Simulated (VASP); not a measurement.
# Mg2Co at 2 levels of theory: results, times and hardware

The system is a crystal of composition Mg2Co. A run at the r²SCAN level (3 atoms, 14×14×9 k mesh) took 6.9 min in VASP, with 1 MPI rank on an Intel Xeon. Every run below took under ten minutes.

Cell: 3 atoms, space group P-4m2, edges of 3.156, 3.156 and 4.679 Å, angles of 90°, 15.53 Å³ per atom. Single points with forces, stress and populations, computed with VASP 6.6.1. Settings: plane waves to 520 eV with PAW (Co, Mg); spin-polarised.
- PBE (7×7×5 mesh): 18 s with 1 MPI rank on an Intel Xeon 6975P-C (Granite Rapids); no gap, pressure 32.7 GPa, largest force 4.478 eV/Å
- r²SCAN (14×14×9 mesh): 6.9 min with 1 MPI rank on an Intel Xeon; no gap, pressure 29.6 GPa, largest force 4.306 eV/Å

No cost ratio is given, since the runs differ in hardware and settings. The forces show that the atoms are well away from equilibrium. The time of r²SCAN includes a first step with PBE, which took 91 s.

Each step of the r²SCAN run was launched with `mpirun -np 1 vasp_std > vasp.out`.

Each time is the wall time of a single run on a host shared with other jobs, which makes it rough. Some runs may not have reached the lowest state. Results belong to these settings; their convergence is not shown here.
